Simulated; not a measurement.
# The cost of calculations on CHNP

CHNP (SMILES N#C[PH]) has 4 atoms, and is taken here as neutral and with spin multiplicity 2. A run at the CCSD(T)/def2-TZVPP level (118 basis functions) took 55 s, on 1 thread of an Arm Neoverse N1. Every run below took under a minute.

Neighbour distances: C–P 1.76 Å, C–N 1.17 Å, P–H 1.43 Å. Single points, run with an electronic-structure code. Settings: unrestricted. Hardware for each run: 1 thread of an Arm Neoverse N1.

| Method | Basis | Energy (hartree) | Correlation energy (hartree) | Dipole (D) | Wall time | Notes |
| --- | --- | --- | --- | --- | --- | --- |
| PBE0 | def2-TZVPD (126 functions) | −434.55677 | – | 3.17 | 8.1 s | also forces |
| CCSD(T) | def2-TZVPP (118 functions) | −434.15280 | −0.50146 | – | 55 s | 7 frozen orbitals |

No ratio is drawn from the two times, since the runs differ in settings. ⟨S²⟩ of the unrestricted determinant reaches 0.92, against 0.75 for a pure spin state.

Another geometry was used too. Neighbour distances: C–P 1.74 Å, C–N 1.15 Å, P–H 1.40 Å. Single point, run with an electronic-structure code. Settings: def2-SVP (51 functions); unrestricted; no search from other starts. r²SCAN-D4 took 3.3 s on 1 thread of an Arm Neoverse N1. Result: energy −434.49187 hartree.

The CCSD(T)/def2-TZVPP run was launched with `dft run input.yaml --threads 1 --pin off --max-ram 2610MiB --events-out events.jsonl --progress --plain --runs-dir runs`.

Each time is the wall time of a single run on a shared host, where other jobs can slow it. The times of the program are those of a development build of December 2026. Unless noted, its times include a search for a lower state from other starts. Results belong to these settings; their convergence is not shown here.
